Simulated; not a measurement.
# Timings for C2HAlN: r²SCAN, CCSD(T) and more

C2HAlN (SMILES [CH+]=C=[N][Al]) has 5 atoms, and is taken here with a charge of +1 and with spin multiplicity 3, which need not be its ground state. A run at the CCSD(T)/def2-TZVPP level (149 basis functions) took 1.7 min, on 1 thread of an Intel Xeon at 2.5 GHz (Skylake/Cascade Lake).

Neighbour distances: Al–N 2.14 Å, C–N 1.20 Å, C–C 1.31 Å, C–H 1.08 Å. Single points, run with an electronic-structure code. Settings: unrestricted. Each run used 1 thread of an Intel Xeon at 2.5 GHz (Skylake/Cascade Lake).
- PBE0 (def2-TZVPD, 163 functions; also forces): 43 s; energy −373.38990 hartree
- CCSD(T) (def2-TZVPP, 149 functions; 8 frozen orbitals): 1.7 min; energy −372.94772 hartree, correlation energy −0.51396 hartree

No ratio is drawn from the two times, since the runs differ in settings. ⟨S²⟩ of the unrestricted determinant reaches 2.30, against 2.00 for a pure spin state.

Another geometry was used too. Neighbour distances: Al–N 1.79 Å, C–N 1.24 Å, C–C 1.25 Å, C–H 1.06 Å. Single point, run with an electronic-structure code. Settings: def2-SVP (65 functions); unrestricted; no search from other starts. r²SCAN-D4 took 4.8 s on 1 thread of an Intel Xeon at 2.5 GHz (Skylake/Cascade Lake). Result: energy −373.31909 hartree.

The CCSD(T)/def2-TZVPP run was launched with `dft run input.yaml --threads 1 --pin off --max-ram 2610MiB --events-out events.jsonl --progress --plain --runs-dir runs`.

Each time is the wall time of a single run on a shared host, where other jobs can slow it. The program was a development build of December 2026, and later builds may differ in speed. Unless noted, its times include a search for a lower state from other starts. Results belong to these settings; their convergence is not shown here.
